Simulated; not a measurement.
# MnIn31P32: results and run times by method

The system is a supercell of composition MnIn31P32 with a charge of +4 per cell. A run at the HSE06 level (64 atoms, 1×1×1 shifted k mesh) finished in 43 s, on one NVIDIA GB200 GPU and 8 threads of an Arm Neoverse V2. Every run below took under a minute.

Cell: 64 atoms, edges of 11.756 Å, angles of 90°, 25.39 Å³ per atom. Single point with forces, populations and analysis of states, run with an electronic-structure code. Settings: plane waves to 420 eV with PAW; a 1×1×1 shifted k mesh; no spin polarisation; symmetry off. HSE06 took 43 s on one NVIDIA GB200 GPU and 8 threads of an Arm Neoverse V2. Result: largest force 0.329 eV/Å.

At one k point in this cell, the results of HSE06 may be off.

Starting cell: 64 atoms, edges of 11.756 Å, angles of 90°, 25.39 Å³ per atom. Its atoms' positions may differ from those above. Relaxation of the atoms, computed with an electronic-structure code. Further output: populations. Settings: plane waves to 420 eV with PAW; a 1×1×1 shifted k mesh; no spin polarisation; symmetry off. PBEsol took 5.6 s on one NVIDIA GB200 GPU and 8 threads of an Arm Neoverse V2. Result: gap 0.28 eV.

The HSE06 run was launched with `dft run in.yaml --threads 8 --pin off --max-ram 118750MiB --runs-dir r --events-out ev --progress --plain --backend cuda --devices 0, --max-vram 170GiB`.

Each time is the wall time of a single run on a host shared with other jobs, which makes it rough. Other jobs may have used the GPU too. The times of the program are those of a development build of December 2026. Gaps lie between the cell's highest filled and lowest empty level on the k mesh. Results belong to these settings; their convergence is not shown here.
